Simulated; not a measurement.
# The cost of calculations on CH4F4GeSi

CH4F4GeSi (SMILES [F][GeH]([SiH3])[C](F)(F)F) has 11 atoms, and is taken here as neutral and with spin multiplicity 1. A run at the CCSD(T)/def2-SVP level (140 basis functions) took 22 s, on 2 threads of an Intel Xeon 6975P-C (Granite Rapids). Every run below took under a minute.

Neighbour distances include: Ge–Si 2.39 Å, Ge–F 1.77 Å, Ge–C 2.02 Å, C–F 1.35 to 1.36 Å. Single points, computed with an electronic-structure code. Each run used 2 threads of an Intel Xeon 6975P-C (Granite Rapids).
- MP2 (def2-TZVPP, 301 functions; 19 frozen orbitals): 9.3 s; energy −2804.01868 hartree, correlation energy −1.52995 hartree
- CCSD(T) (def2-SVP, 140 functions; 19 frozen orbitals): 22 s; energy −2802.82495 hartree, correlation energy −1.25539 hartree

No ratio is drawn from the two times, since the runs differ in settings.

Another geometry was used too. Neighbour distances include: Ge–Si 2.39 Å, Ge–F 1.77 Å, Ge–C 2.04 Å, C–F 1.34 to 1.35 Å. Single point, run with an electronic-structure code. Settings: def2-SVP (140 functions); no search from other starts. r²SCAN-D4 took 1.4 s on 2 threads of an Intel Xeon 6975P-C (Granite Rapids). Result: energy −2805.49417 hartree, HOMO–LUMO gap 5.89 eV.

The CCSD(T)/def2-SVP run was launched with `dft run input.yaml --threads 2 --pin off --max-ram 5220MiB --events-out events.jsonl --progress --plain --runs-dir runs`.

Times are wall-clock times, each measured once on a host shared with other jobs, which makes it rough. The program was a development build of December 2026, and later builds may differ in speed. Unless noted, its times include a search for a lower state from other starts. The results hold for the settings shown, and need not be converged.
